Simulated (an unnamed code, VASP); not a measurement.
# How long does r²SCAN take for SnGe2O3?

The system is a crystal of composition SnGe2O3. A relaxation of cell and atoms at the r²SCAN+rVV10 level (6 atoms, 6×6×8 k mesh) needed 48 min in VASP, with 1 MPI rank on an AMD EPYC (Zen 5).

Starting cell: 6 atoms, space group P6/mmm, edges of 5.614, 5.614 and 2.951 Å, angles of 90°, 90° and 120°, 13.42 Å³ per atom. Relaxation of cell and atoms, run with VASP 6.6.1. Settings: plane waves to 660 eV with PAW (Ge_d, O, Sn_d); a 6×6×8 k mesh; no spin polarisation. r²SCAN+rVV10 took 48 min with 1 MPI rank on an AMD EPYC (Zen 5). Result: relaxed volume 13.58 Å³/atom, no gap.

The time of r²SCAN+rVV10 includes a first relaxation with PBE, which took 7.1 min.

Starting cell: 6 atoms, space group P1, edges of 5.703, 5.549 and 2.939 Å, angles of 89.7°, 90.6° and 120.1°, 13.41 Å³ per atom. Relaxation of cell and atoms, run with the unnamed code. Further output: fields on a grid. Settings: plane waves to 420 eV with PAW; a 6×6×6 k mesh; no spin polarisation; PBEsol. Result: relaxed volume 16.90 Å³/atom, no gap.

Each step of the r²SCAN+rVV10 run was launched with `mpirun -np 1 vasp_std > vasp.out`.

Times are wall-clock times, each measured once on a host shared with other jobs, which makes it rough. The unnamed code was a development build of December 2026. The results hold for the settings shown, and need not be converged.
